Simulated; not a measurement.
# CH9NSi: results and run times by method

CH9NSi (SMILES CN.[SiH4]) has 12 atoms, and is taken here as neutral and with spin multiplicity 1. A run at the CCSD(T)/def2-TZVPPD level (275 basis functions) finished in 82 s, on 4 threads of an Arm Neoverse V2.

Neighbour distances: C–N 1.45 Å, Si–H 1.48 to 1.50 Å, N–H 1.01 Å, C–H 1.09 to 1.10 Å. No bond of normal length joins CH5N and SiH4, which come within 2.77 Å. Single points, run with an electronic-structure code. Hardware for each run: 4 threads of an Arm Neoverse V2.

| Method | Basis | Energy (hartree) | Correlation energy (hartree) | Wall time | Notes |
| --- | --- | --- | --- | --- | --- |
| PBE-D4 | def2-TZVPPD (275 functions) | −387.50002 | – | 1.7 s |  |
| revPBE-D4 | def2-TZVPPD (275 functions) | −387.71511 | – | 1.6 s |  |
| B97M-V | def2-TZVPPD (275 functions) | −387.70225 | – | 7.0 s |  |
| r²SCAN-D4 | def2-TZVPPD (275 functions) | −387.69682 | – | 2.9 s |  |
| HF | STO-3G (28 functions) | −381.93832 | – | 0.10 s |  |
| B3LYP-D4 | def2-TZVPPD (275 functions) | −387.83358 | – | 2.1 s |  |
| HSE06-D4 | def2-TZVPPD (275 functions) | −387.53292 | – | 2.2 s |  |
| ωB97M-V | def2-TZVPPD (275 functions) | −387.69397 | – | 6.5 s |  |
| B2PLYP | def2-TZVPPD (275 functions) | −387.57490 | – | 4.0 s | 7 frozen orbitals |
| MP2 | def2-QZVPPD (499 functions) | −387.11954 | −0.59089 | 17 s | 7 frozen orbitals |
| CCSD(T) | def2-TZVPPD (275 functions) | −387.14381 | −0.62889 | 82 s | 7 frozen orbitals |

At the same numerical settings on the same kind of machine, ωB97M-V/def2-TZVPPD took about 3.9 times as long as PBE-D4/def2-TZVPPD, B2PLYP/def2-TZVPPD about 2.4 times and CCSD(T)/def2-TZVPPD about 49 times. No ratio to PBE-D4/def2-TZVPPD is drawn for MP2/def2-QZVPPD, since the runs differ in settings.

The CCSD(T)/def2-TZVPPD run was launched with `dft run in.yaml --threads 4 --pin off --events-out ev --progress --plain --max-ram 9574MiB`.

Times are wall-clock times, each measured once on a shared host, where other jobs can slow it. The times of the program are those of a development build of December 2026. Unless noted, its times include a search for a lower state from other starts. Results belong to these settings; their convergence is not shown here.
